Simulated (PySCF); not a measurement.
# How long does CAM-B3LYP take for SmSF?

SmSF has 3 atoms, and is taken here as neutral and with spin multiplicity 1. A run at the CAM-B3LYP level (65 basis functions) took 3.3 s in PySCF, on 2 threads of an Intel Xeon Platinum 8488C (Sapphire Rapids), building on an earlier run. Every run below took under ten seconds.

Neighbour distances: Sm–S 2.36 Å, Sm–F 2.04 Å. Single points with forces, run with PySCF 2.14.0. Settings: Sm lcecp-1-SVP with ECP51, S def2-SVP, F def2-SVP (65 functions); density fitting; 5 f electrons in the core, outside the multiplicity; started from an earlier run. Each run used 2 threads of an Intel Xeon Platinum 8488C (Sapphire Rapids).
- CAM-B3LYP: 3.3 s; energy −532.59973 hartree, HOMO–LUMO gap 5.05 eV, dipole 8.60 D
- ωB97X: 3.4 s; energy −532.62411 hartree, HOMO–LUMO gap 7.10 eV, dipole 9.07 D

No cost ratio is given, because of a start from an earlier run.

The CAM-B3LYP run was launched with `OMP_NUM_THREADS=2 python run.py`.

Times are wall-clock times, each measured once on a host shared with other jobs, which makes it rough. Results belong to these settings; their convergence is not shown here.
